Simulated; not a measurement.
# The cost of calculations on C3H5BN2S

C3H5BN2S (SMILES Bc1ccn(S)n1) has 12 atoms, and is taken here as neutral and with spin multiplicity 1. A run at the r²SCAN-D4/def2-SVP level (127 basis functions) needed 2.5 s, on 2 threads of an Intel Xeon Platinum 8259CL (Cascade Lake). Every run below took under ten seconds.

Neighbour distances include: N–S 1.71 Å, N–N 1.31 Å, C–N 1.34 to 1.36 Å, C–C 1.37 to 1.42 Å. Single points, run with an electronic-structure code. Each run used 2 threads of an Intel Xeon Platinum 8259CL (Cascade Lake).
- r²SCAN-D4 (def2-SVP, 127 functions; no search from other starts): 2.5 s; energy −649.32253 hartree, HOMO–LUMO gap 3.84 eV
- HF (STO-3G, 44 functions): 0.42 s; energy −640.09773 hartree

No ratio is drawn from the two times, since the runs differ in settings.

The r²SCAN-D4/def2-SVP run was launched with `dft run input.yaml --threads 2 --pin off --max-ram 5220MiB --events-out events.jsonl --progress --plain --runs-dir runs`.

Each time is the wall time of a single run on a host shared with other jobs, which makes it rough. The program was a development build of December 2026, and later builds may differ in speed. Unless noted, its times include a search for a lower state from other starts. The results hold for the settings shown, and need not be converged.
